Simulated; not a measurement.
# The cost of calculations on Si11NO24

The system is a supercell of composition Si11NO24 with a charge of −1 per cell. A run at the HSE06 level (36 atoms, 1×1×1 shifted k mesh) needed 17 s, on 8 threads of an Intel Xeon 6975P-C (Granite Rapids), building on an earlier run. Every run below took under a minute.

Cell: 36 atoms, edges of 7.454, 7.454 and 10.042 Å, angles of 70.3°, 70.3° and 71.4°, 13.36 Å³ per atom. Single points with forces, computed with an electronic-structure code. Settings: a 1×1×1 shifted k mesh; no spin polarisation. Hardware for each run: 8 threads of an Intel Xeon 6975P-C (Granite Rapids).
- PBE (plane waves to 550 eV with PAW (an earlier set)): 2.9 s; gap 3.84 eV, largest force 0.035 eV/Å
- r²SCAN (plane waves to 500 eV with PAW (an earlier set)): 4.8 s; gap 4.42 eV, largest force 0.545 eV/Å
- HSE06 (plane waves to 420 eV with PAW (an earlier set); started from an earlier run; also populations and analysis of states): 17 s; gap 5.58 eV, largest force 1.354 eV/Å

No ratio to PBE is drawn for r²SCAN or HSE06, since the runs differ in settings.

The HSE06 run was launched with `dft run input.yaml --threads 8 --pin off --max-ram 18841MiB --backend cpu --events-out ev --progress --plain --runs-dir out`.

Each time is the wall time of a single run on a host shared with other jobs, which makes it rough. The times of the program are those of a development build of December 2026. Gaps lie between the cell's highest filled and lowest empty level on the k mesh. The 1×1×1 mesh is coarse, and a denser one would cost more. The results hold for the settings shown, and need not be converged.
